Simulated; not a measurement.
# What r²SCAN and PBE0 cost for C4H8BrNSi

C4H8BrNSi (SMILES CC(C)(C#N)[SiH2]Br) has 15 atoms, and is taken here as neutral and with spin multiplicity 3, which need not be its ground state. A run at the PBE0/def2-SVPD level (229 basis functions) took 43 s, on 4 threads of an Arm Neoverse V1. Every run below took under a minute.

Neighbour distances include: Si–Br 2.25 Å, Si–C 1.93 Å, C–N 1.17 Å, C–C 1.46 to 1.55 Å. Single point, run with an electronic-structure code. Settings: def2-SVPD (229 functions); unrestricted. PBE0 took 43 s on 4 threads of an Arm Neoverse V1. Result: energy −3074.24768 hartree.

Another geometry was used too. Neighbour distances include: Si–Br 2.22 Å, Si–C 1.92 Å, C–N 1.14 Å, C–C 1.44 to 1.53 Å. Single point, computed with an electronic-structure code. Settings: def2-SVP (160 functions); unrestricted; no search from other starts. r²SCAN-D4 took 5.4 s on 4 threads of an Arm Neoverse V1. Result: energy −3074.73718 hartree.

The PBE0/def2-SVPD run was launched with `dft run input.yaml --threads 4 --pin off --max-ram 7830MiB --events-out events.jsonl --progress --plain --runs-dir runs`.

Each time is the wall time of a single run on a shared host, where other jobs can slow it. The times of the program are those of a development build of December 2026. Unless noted, its times include a search for a lower state from other starts. The results hold for the settings shown, and need not be converged.
